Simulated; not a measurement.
# The cost of calculations on Pb3O4

The system is a periodic cell of composition Pb3O4. A relaxation of cell and atoms at the r²SCAN level (28 atoms, 4×4×4 k mesh) finished in 83 s, on 8 threads of an AMD EPYC 9R45 (Zen 5). Every run below took under five minutes.

Starting cell: 28 atoms, space group Pbam, edges of 8.918, 9.161 and 6.775 Å, angles of 90°, 19.77 Å³ per atom. Relaxations of cell and atoms, computed with an electronic-structure code. Settings: a 4×4×4 k mesh; no spin polarisation. Hardware for each run: 8 threads of an AMD EPYC 9R45 (Zen 5).
- PBE-D3(BJ) (plane waves to 420 eV with PAW): 69 s; relaxed volume 18.92 Å³/atom, gap 1.17 eV
- PBEsol (plane waves to 420 eV with PAW): 57 s; relaxed volume 18.59 Å³/atom, gap 1.17 eV
- r²SCAN (plane waves to 500 eV with PAW): 83 s; relaxed volume 18.75 Å³/atom, gap 1.53 eV

No ratio to PBE-D3(BJ) is drawn for r²SCAN, since the runs differ in settings.

The r²SCAN run was launched with `dft run input.yaml --threads 8 --pin off --max-ram 22528MiB --backend cpu --events-out ev --progress --plain --runs-dir out`.

Each time is the wall time of a single run on a host shared with other jobs, which makes it rough. The program was a development build of December 2026, and later builds may differ in speed. Gaps are read on the k mesh, which can miss the band edges. Results belong to these settings; their convergence is not shown here.
